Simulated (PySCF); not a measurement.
# C7H4N2: results and run times by method

C7H4N2 (SMILES C#CC#CC(C#N)N=C) has 13 atoms, and is taken here as neutral and with spin multiplicity 1. An NMR calculation at the PBE0/pcSseg-1 level (173 basis functions) needed 48 s in PySCF, on 1 thread of an Arm Neoverse N1.

Neighbour distances: C–N 1.14 to 1.45 Å, C–C 1.20 to 1.46 Å, C–H 1.05 to 1.10 Å. NMR calculation with field gradients and fields on a grid, computed with PySCF 2.14.0 (with in-house routines). Settings: pcSseg-1 (173 functions); density fitting. PBE0 took 48 s on 1 thread of an Arm Neoverse N1. Result: mean C shielding 97.0 ppm, mean H shielding 25.91 ppm, HOMO–LUMO gap 6.34 eV.

Neighbour distances: C–N 1.14 to 1.45 Å, C–C 1.20 to 1.46 Å, C–H 1.05 to 1.10 Å. NMR calculation, computed with PySCF 2.14.0 (with in-house routines). Settings: IGLO-II (222 functions); density fitting. LDA took 29 s on 1 thread of an Arm Neoverse V1. Result: mean C shielding 90.9 ppm, mean H shielding 25.76 ppm, HOMO–LUMO gap 4.11 eV.

Each time is the wall time of a single run on a host shared with other jobs, which makes it rough. The results hold for the settings shown, and need not be converged.
